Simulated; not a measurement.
# GeSiNH5F2 at 4 levels of theory: results, times and hardware

GeSiNH5F2 (SMILES N[Si](F)(F)[GeH3]) has 10 atoms, and is taken here as neutral and with spin multiplicity 1. A run at the CCSD(T)/def2-SVP level (117 basis functions) needed 19 s, on 2 threads of an Intel Xeon Platinum 8259CL (Cascade Lake). Every run below took under a minute.

Neighbour distances include: Ge–Si 2.36 Å, Si–F 1.62 Å, Si–N 1.70 Å, Ge–H 1.54 Å. Single points, computed with an electronic-structure code. Hardware for each run: 2 threads of an Intel Xeon Platinum 8259CL (Cascade Lake).
- PBE0 (def2-TZVPD, 259 functions; also forces): 13 s; energy −2623.60241 hartree, HOMO–LUMO gap 8.09 eV, dipole 2.49 D
- MP2 (def2-TZVPP, 253 functions; 17 frozen orbitals): 8.1 s; energy −2621.93720 hartree, correlation energy −1.09270 hartree
- CCSD(T) (def2-SVP, 117 functions; 17 frozen orbitals): 19 s; energy −2621.05304 hartree, correlation energy −0.91579 hartree

No ratio to PBE0/def2-TZVPD is drawn for MP2/def2-TZVPP or CCSD(T)/def2-SVP, since the runs differ in settings.

Another geometry was used too. Neighbour distances include: Ge–Si 2.31 Å, Si–F 1.60 Å, Si–N 1.71 Å, Ge–H 1.49 to 1.50 Å. Single point, computed with an electronic-structure code. Settings: def2-SVP (117 functions); no search from other starts. r²SCAN-D4 took 2.2 s on 2 threads of an Intel Xeon Platinum 8259CL (Cascade Lake). Result: energy −2623.39354 hartree, HOMO–LUMO gap 6.37 eV.

The CCSD(T)/def2-SVP run was launched with `dft run input.yaml --threads 2 --pin off --max-ram 4350MiB --events-out events.jsonl --progress --plain --runs-dir runs`.

Times are wall-clock times, each measured once on a host shared with other jobs, which makes it rough. The program was a development build of December 2026, and later builds may differ in speed. Unless noted, its times include a search for a lower state from other starts. The results hold for the settings shown, and need not be converged.
